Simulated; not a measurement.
# How long does PBE0 take for Si3N4?

Si3N4 has 7 atoms, and is taken here with a charge of −1 and with spin multiplicity 2. A run at the PBE0-D4/def2-TZVPD level (277 basis functions) finished in 18 s, on 4 threads of an Arm Neoverse V1. Every run below took under a minute.

Neighbour distances: Si–N 1.64 to 2.26 Å, N–N 1.24 to 1.46 Å. Single points, computed with an electronic-structure code. Settings: def2-TZVPD (277 functions); unrestricted; no search from other starts. Hardware for each run: 4 threads of an Arm Neoverse V1.

| Method | Energy (hartree) | Wall time | Notes |
| --- | --- | --- | --- |
| PBE-D4 | −1086.94331 | 7.5 s | started from an earlier run |
| LC-ωPBE | −1087.11671 | 24 s | started from an earlier run |
| PBE0-D4 | −1086.98780 | 18 s |  |

No ratio to PBE-D4 is drawn for LC-ωPBE or PBE0-D4, because of different settings or a start from an earlier run. The highest filled level lies above zero in at least one run, where the extra charge is then held only by the finite basis.

The PBE0-D4 run was launched with `dft run in.yaml --threads 4 --pin off --events-out ev --progress --plain --max-ram 4787MiB`.

Each time is the wall time of a single run on a host shared with other jobs, which makes it rough. The program was a development build of December 2026, and later builds may differ in speed. The results hold for the settings shown, and need not be converged.
